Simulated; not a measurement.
# CH4SeSi at 6 levels of theory: results, times and hardware

CH4SeSi (SMILES C=[SiH][SeH]) has 7 atoms, and is taken here as neutral and with spin multiplicity 1. A run at the CCSD(T)/def2-TZVPP level (177 basis functions) finished in 47 s, on 2 threads of an Arm Neoverse V2. Every run below took under a minute.

Neighbour distances include: Si–Se 2.25 Å, Si–C 1.70 Å, Se–H 1.47 Å, Si–H 1.48 Å. Single points, computed with an electronic-structure code. Settings: def2-TZVPP (177 functions). Each one ran with 2 threads of an Arm Neoverse V2.
- PBE-D4: 1.9 s; energy −2730.99432 hartree
- r²SCAN-D4: 4.0 s; energy −2731.49383 hartree
- B3LYP-D4: 2.8 s; energy −2731.62490 hartree
- PBE0-D4: 2.9 s; energy −2731.10215 hartree, HOMO–LUMO gap 5.31 eV
- ωB97M-V: 9.0 s; energy −2731.37096 hartree
- CCSD(T) (15 frozen orbitals): 47 s; energy −2729.58349 hartree, correlation energy −0.61780 hartree

With matching settings and hardware, r²SCAN-D4 took about 2.1 times as long as PBE-D4, ωB97M-V about 4.9 times and CCSD(T) about 25 times.

The CCSD(T) run was launched with `dft run in.yaml --threads 2 --pin off --events-out ev --progress --plain --max-ram 4352MiB`.

Times are wall-clock times, each measured once on a host shared with other jobs, which makes it rough. The times of the program are those of a development build of December 2026. Unless noted, its times include a search for a lower state from other starts. Results belong to these settings; their convergence is not shown here.
